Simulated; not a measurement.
# AlSnGeH2O at 2 levels of theory: results, times and hardware

AlSnGeH2O has 6 atoms, and is taken here with a charge of +1 and with spin multiplicity 1. A run at the r²SCAN-D4/def2-SVP level (100 basis functions) needed 2.7 s, on 1 thread of an Intel Xeon Platinum 8375C (Ice Lake).

Neighbour distances: Al–Sn 3.16 Å, Ge–O 1.76 Å, Al–O 1.68 Å, Sn–H 1.95 Å. No bond of normal length joins AlSnGeHO and H, which come within 1.94 Å. Single points, run with an electronic-structure code. Each one ran with 1 thread of an Intel Xeon Platinum 8375C (Ice Lake).

| Method | Basis | Energy (hartree) | HOMO–LUMO gap (eV) | Wall time | Notes |
| --- | --- | --- | --- | --- | --- |
| r²SCAN-D4 | def2-SVP (100 functions) | −2609.50129 | 0.62 | 2.7 s | no search from other starts; core potential |
| HF | STO-3G (61 functions) | −8328.81403 | – | 1.6 s |  |

No cost ratio is given, since the runs differ in settings.

The r²SCAN-D4/def2-SVP run was launched with `dft run input.yaml --threads 1 --pin off --max-ram 2610MiB --events-out events.jsonl --progress --plain --runs-dir runs`.

Each time is the wall time of a single run on a shared host, where other jobs can slow it. The program was a development build of December 2026, and later builds may differ in speed. Unless noted, its times include a search for a lower state from other starts. The results hold for the settings shown, and need not be converged.
